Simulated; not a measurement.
# CH2LiS: results and run times by method

CH2LiS has 5 atoms, and is taken here with a charge of −1 and with spin multiplicity 1. A run at the CCSD(T)/def2-TZVPPD level (144 basis functions) needed 7.5 s, on 2 threads of an Arm Neoverse V1. Every run below took under ten seconds.

Neighbour distances: C–S 1.86 Å, Li–S 2.12 Å, Li–C 1.95 Å, C–H 1.10 Å. The geometry need not be a minimum. Single points, computed with an electronic-structure code. Settings: def2-TZVPPD (144 functions). Hardware for each run: 2 threads of an Arm Neoverse V1.

| Method | Energy (hartree) | Correlation energy (hartree) | HOMO–LUMO gap (eV) | Wall time | Notes |
| --- | --- | --- | --- | --- | --- |
| PBE-D4 | −444.81208 | – | – | 6.0 s |  |
| r²SCAN-D4 | −444.99739 | – | – | 6.0 s |  |
| B3LYP-D4 | −445.09121 | – | – | 3.6 s |  |
| PBE0-D4 | −444.84800 | – | 1.70 | 2.4 s |  |
| ωB97M-V | −445.00265 | – | – | 9.0 s |  |
| CCSD(T) | −444.47551 | −0.46414 | – | 7.5 s | 6 frozen orbitals |

At the same numerical settings on the same kind of machine, r²SCAN-D4 took about as long as PBE-D4, ωB97M-V about 1.5 times as long and CCSD(T) about 1.2 times as long. The highest filled level lies above zero in at least one run, where the extra charge is then held only by the finite basis.

The CCSD(T) run was launched with `dft run in.yaml --threads 2 --pin off --events-out ev --progress --plain --max-ram 4352MiB`.

Each time is the wall time of a single run on a shared host, where other jobs can slow it. The program was a development build of December 2026, and later builds may differ in speed. Unless noted, its times include a search for a lower state from other starts. Results belong to these settings; their convergence is not shown here.
